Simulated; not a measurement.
# What HF and r²SCAN cost for GaNH3OCl

GaNH3OCl (SMILES [NH3+][O+]=[Ga-2][Cl]) has 7 atoms, and is taken here as neutral and with spin multiplicity 1. A run at the r²SCAN-D4/def2-SVP level (93 basis functions) took 1.2 s, on 2 threads of an Intel Xeon Platinum 8488C (Sapphire Rapids).

Neighbour distances: Ga–Cl 2.48 Å, Ga–O 2.09 Å, N–O 1.40 Å, N–H 1.03 to 1.12 Å. Single points, computed with an electronic-structure code. Each run used 2 threads of an Intel Xeon Platinum 8488C (Sapphire Rapids).

| Method | Basis | Energy (hartree) | Wall time | Notes |
| --- | --- | --- | --- | --- |
| r²SCAN-D4 | def2-SVP (93 functions) | −2516.24809 | 1.2 s | no search from other starts |
| HF | STO-3G (40 functions) | −2484.72783 | 0.64 s |  |

No ratio is drawn from the two times, since the runs differ in settings.

The r²SCAN-D4/def2-SVP run was launched with `dft run input.yaml --threads 2 --pin off --max-ram 4350MiB --events-out events.jsonl --progress --plain --runs-dir runs`.

Each time is the wall time of a single run on a shared host, where other jobs can slow it. The program was a development build of December 2026, and later builds may differ in speed. Unless noted, its times include a search for a lower state from other starts. The results hold for the settings shown, and need not be converged.
